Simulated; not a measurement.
# How long does PBE0 take for InBH3Br?

InBH3Br has 6 atoms, and is taken here as neutral and with spin multiplicity 1. A geometry optimisation at the PBE0-D4/def2-SVP level (87 basis functions) took 29 s, on 1 thread of an Arm Neoverse V2. Every run below took under a minute.

Neighbour distances at the start include: In–Br 2.93 Å, In–B 2.27 Å, B–Br 2.09 Å, In–H 1.77 Å. Geometry optimisations, computed with an electronic-structure code. Settings: def2-SVP (87 functions); core potential. Each run used 1 thread of an Arm Neoverse V2.

| Method | Energy (hartree) | Dipole (D) | Wall time |
| --- | --- | --- | --- |
| PBE-D4 | −2790.18908 | 2.87 | 10 s |
| PBE0-D4 | −2790.28520 | 3.32 | 29 s |

No ratio is drawn from the two times, because of possibly different numbers of steps.

The PBE0-D4 run was launched with `dft run input.yaml --threads 1 --pin off --max-ram 2560MiB --backend cpu --events-out ev --progress --plain --runs-dir out`.

Times are wall-clock times, each measured once on a shared host, where other jobs can slow it. The program was a development build of December 2026, and later builds may differ in speed. Unless noted, its times include a search for a lower state from other starts. The results hold for the settings shown, and need not be converged.
